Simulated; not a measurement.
# How long does r²SCAN take for Lu2IrAg?

The system is a crystal of composition Lu2IrAg. A relaxation of cell and atoms at the r²SCAN level (4 atoms, 12×12×12 k mesh) finished in 4.5 min, on 1 thread of an Arm Neoverse V1. Every run below took under five minutes.

Starting cell: 4 atoms, space group Fm-3m, edges of 4.885 Å, angles of 60°, 20.60 Å³ per atom. Relaxations of cell and atoms, computed with an electronic-structure code. Settings: a 12×12×12 k mesh; no spin polarisation. Each run used 1 thread of an Arm Neoverse V1.
- PBE (plane waves to 420 eV with PAW): 1.8 min; relaxed volume 20.50 Å³/atom, no gap
- r²SCAN (plane waves to 500 eV with PAW): 4.5 min; relaxed volume 20.00 Å³/atom, no gap

No cost ratio is given, since the runs differ in settings.

The r²SCAN run was launched with `dft run input.yaml --threads 1 --pin off --max-ram 2560MiB --backend cpu --events-out ev --progress --plain --runs-dir out`.

Times are wall-clock times, each measured once on a host shared with other jobs, which makes it rough. The times of the program are those of a development build of December 2026. Results belong to these settings; their convergence is not shown here.
